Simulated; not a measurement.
# CH2BLiMg at 2 levels of theory: results, times and hardware

CH2BLiMg (SMILES B[C+]1[Li-][Mg]1) has 6 atoms, and is taken here as neutral and with spin multiplicity 1. A run at the r²SCAN-D4/def2-SVP level (65 basis functions) finished in 4.5 s, on 1 thread of an Intel Xeon at 2.5 GHz (Skylake/Cascade Lake). Every run below took under ten seconds.

Neighbour distances include: Mg–C 2.14 Å, Li–Mg 2.64 Å, B–C 1.47 Å, Li–C 1.95 Å. Single points, computed with an electronic-structure code. Each run used 1 thread of an Intel Xeon at 2.5 GHz (Skylake/Cascade Lake).

| Method | Basis | Energy (hartree) | Wall time | Notes |
| --- | --- | --- | --- | --- |
| r²SCAN-D4 | def2-SVP (65 functions) | −271.44168 | 4.5 s | no search from other starts |
| HF | STO-3G (26 functions) | −267.27421 | 0.91 s |  |

No ratio is drawn from the two times, since the runs differ in settings.

The r²SCAN-D4/def2-SVP run was launched with `dft run input.yaml --threads 1 --pin off --max-ram 2610MiB --events-out events.jsonl --progress --plain --runs-dir runs`.

Each time is the wall time of a single run on a shared host, where other jobs can slow it. The program was a development build of December 2026, and later builds may differ in speed. Unless noted, its times include a search for a lower state from other starts. The results hold for the settings shown, and need not be converged.
